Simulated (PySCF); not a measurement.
# Timings for C2H2ErN2: BLYP, B3LYP and more

C2H2ErN2 has 7 atoms, and is taken here with a charge of +3 and with spin multiplicity 1. A run at the B3LYP level (99 basis functions) needed 8.1 s in PySCF, on 2 threads of an Intel Xeon Platinum 8259CL (Cascade Lake), building on an earlier run. Every run below took under a minute.

Neighbour distances: Er–N 2.24 Å, C–N 1.16 Å, C–H 1.11 Å. Single points with forces, run with PySCF 2.14.0. Settings: Er lcecp-1-SVP with ECP57, N def2-SVP, C def2-SVP, H def2-SVP (99 functions); density fitting; 11 f electrons in the core, outside the multiplicity; started from an earlier run. Hardware for each run: 2 threads of an Intel Xeon Platinum 8259CL (Cascade Lake).

| Method | Energy (hartree) | HOMO–LUMO gap (eV) | Wall time |
| --- | --- | --- | --- |
| BLYP | −223.72229 | 5.19 | 9.9 s |
| B3LYP | −223.80358 | 7.04 | 8.1 s |
| PBE0 | −223.55686 | 7.75 | 8.8 s |
| TPSSh | −223.80013 | 6.57 | 12 s |

No ratio to BLYP is drawn for B3LYP, PBE0 or TPSSh, because of a start from an earlier run.

The B3LYP run was launched with `OMP_NUM_THREADS=2 python run.py`.

Each time is the wall time of a single run on a host shared with other jobs, which makes it rough. The results hold for the settings shown, and need not be converged.
